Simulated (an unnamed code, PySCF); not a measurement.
# How long does TPSSh take for GeSiH3Cl3?

GeSiH3Cl3 has 8 atoms, and is taken here with a charge of +1 and with spin multiplicity 2. A run at the TPSSh-D3(BJ)/ma-def2-SVP level (139 basis functions) needed 2.1 min in PySCF, on 1 thread of an Arm Neoverse V2.

Neighbour distances: Ge–Si 2.37 Å, Si–Cl 2.06 Å, Ge–H 1.54 Å. Single point, run with PySCF 2.14.0 (with in-house routines). Settings: ma-def2-SVP (139 functions); unrestricted; density fitting. TPSSh-D3(BJ) took 2.1 min on 1 thread of an Arm Neoverse V2. Result: energy −3747.94985 hartree.

Another geometry was used too. Neighbour distances: Ge–Si 2.18 Å, Si–Cl 1.88 Å, Ge–H 1.41 Å. The geometry need not be a minimum. Single point with forces, computed with the unnamed code. Settings: 6-31G (85 functions); unrestricted; HF. Result: energy −3743.60017 hartree.

Times are wall-clock times, each measured once on a host shared with other jobs, which makes it rough. Results belong to these settings; their convergence is not shown here.
